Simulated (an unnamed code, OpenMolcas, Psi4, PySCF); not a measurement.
CH6Sn: results and run times by method

CH6Sn (SMILES [CH3][SnH3]) has 8 atoms, and is taken here as neutral and with spin multiplicity 1. A run at the CCSD(T)/def2-SVP level (70 basis functions) finished in 7.2 s in the unnamed code, on 1 thread of an Arm Neoverse V2. Every run below took under five minutes.

Neighbour distances: Sn–C 2.14 Å, Sn–H 1.71 Å, C–H 1.09 Å. Single points, computed with the unnamed code. Settings: def2-SVP (70 functions); core potential. Hardware for each run: 1 thread of an Arm Neoverse V2.

Method    Energy (hartree)  Correlation energy (hartree)  HOMO–LUMO gap (eV)  Wall time  Notes
PBE       −255.86832        –                             7.19                3.6 s
revPBE    −255.97587        –                             7.24                3.6 s
r²SCAN    −255.99380        –                             7.91                6.9 s
HF        −254.64430        –                             14.66               1.4 s
B3LYP     −256.02402        –                             8.67                4.5 s
HSE06     −255.89101        –                             8.41                5.4 s
PBE0      −255.89617        –                             9.18                4.5 s
PBE-QIDH  −255.60578        –                             –                   6.9 s      5 frozen orbitals
MP2       −254.91857        −0.27427                      –                   1.5 s      5 frozen orbitals
RPA@PBE   −255.12668        −0.50765                      –                   6.6 s      5 frozen orbitals
CCSD(T)   −254.96728        −0.32298                      –                   7.2 s      5 frozen orbitals

At the same numerical settings on the same kind of machine, PBE0 took about 1.2 times as long as PBE, MP2 about 0.42 times and RPA@PBE about 1.8 times. A ratio under one can come from fewer iterations or a quieter host. No ratio to PBE is drawn for HSE06, PBE-QIDH or CCSD(T), because of different settings or possibly different loads on the hosts. MP2 gives 85 % of the correlation energy of CCSD(T).

The geometry is the same as above. Single points, run with Psi4 1.11. Settings: def2-SVP (70 functions); core potential. Each one ran with 1 thread of an Intel Xeon 6975P-C (Granite Rapids).

Method   Energy (hartree)  Correlation energy (hartree)  HOMO–LUMO gap (eV)  Dipole (D)  Notes
ωB97M-V  −255.84948        –                             12.95               0.70
B2PLYP   −255.60857        –                             –                   –           5 frozen orbitals
MP3      −254.95127        −0.30697                      –                   –           5 frozen orbitals

The geometry is the same as above. Single points, computed with OpenMolcas 26.06. Settings: def2-SVP (70 functions); core potential. Hardware for each run: 1 thread of an Arm Neoverse V1.

Method   Energy (hartree)  Correlation energy (hartree)  HOMO–LUMO gap (eV)  Dipole (D)  Notes
PBE      −255.86832        –                             7.19                0.82        also forces
r²SCAN   −255.99373        –                             7.91                0.80        also forces
HF       −254.64430        –                             14.66               0.73        also forces
PBE0     −255.89617        –                             9.18                0.78        also forces
B2PLYP   −255.60861        –                             –                   –           5 frozen orbitals
MP2      −254.91857        −0.27427                      –                   –           5 frozen orbitals
CCSD(T)  −254.96728        −0.32298                      –                   –           5 frozen orbitals

MP2 gives 85 % of the correlation energy of CCSD(T).

The geometry is the same as above. Single points, run with PySCF 2.14.0.

Method  Basis                      Energy (hartree)  Correlation energy (hartree)  HOMO–LUMO gap (eV)  Dipole (D)  Hardware                                                Notes
PBE     def2-TZVP (117 functions)  −255.92699        –                             6.80                0.82        1 thread, Intel Xeon at 2.5 GHz (Skylake/Cascade Lake)  core potential; also forces
TPSS    def2-TZVP (117 functions)  −255.93051        –                             7.05                0.84        1 thread, Intel Xeon at 2.5 GHz (Skylake/Cascade Lake)  core potential; also forces
HF      def2-SVP (70 functions)    −254.64430        –                             14.66               0.73        1 thread, Intel Xeon at 2.5 GHz (Skylake/Cascade Lake)  core potential; also forces
PBE0    def2-SVP (70 functions)    −255.89617        –                             9.18                0.78        1 thread, Intel Xeon at 2.5 GHz (Skylake/Cascade Lake)  core potential; also forces
B2PLYP  def2-TZVP (117 functions)  −255.73934        –                             –                   –           1 thread, Intel Xeon at 2.5 GHz (Skylake/Cascade Lake)  5 frozen orbitals; core potential
MP2     def2-SVP (70 functions)    −254.91857        −0.27427                      –                   –           1 thread, Intel Xeon at 2.5 GHz (Skylake/Cascade Lake)  5 frozen orbitals; core potential; also forces
CCSD    ANO-R1 (87 functions)      −5919.51560       −0.60898                      –                   –           1 thread, Arm Neoverse V1                               19 frozen orbitals; also forces

The CCSD(T)/def2-SVP (unnamed code) run was launched with:
    dft run run.yaml --threads 1 --pin off --max-ram 3480MiB --events-out events.jsonl --progress --plain --runs-dir runs

Each time is the wall time of a single run on a shared host, where other jobs can slow it. The unnamed code was a development build of December 2026, and later builds may differ in speed. Unless noted, its times include a search for a lower state from other starts. The results hold for the settings shown, and need not be converged.
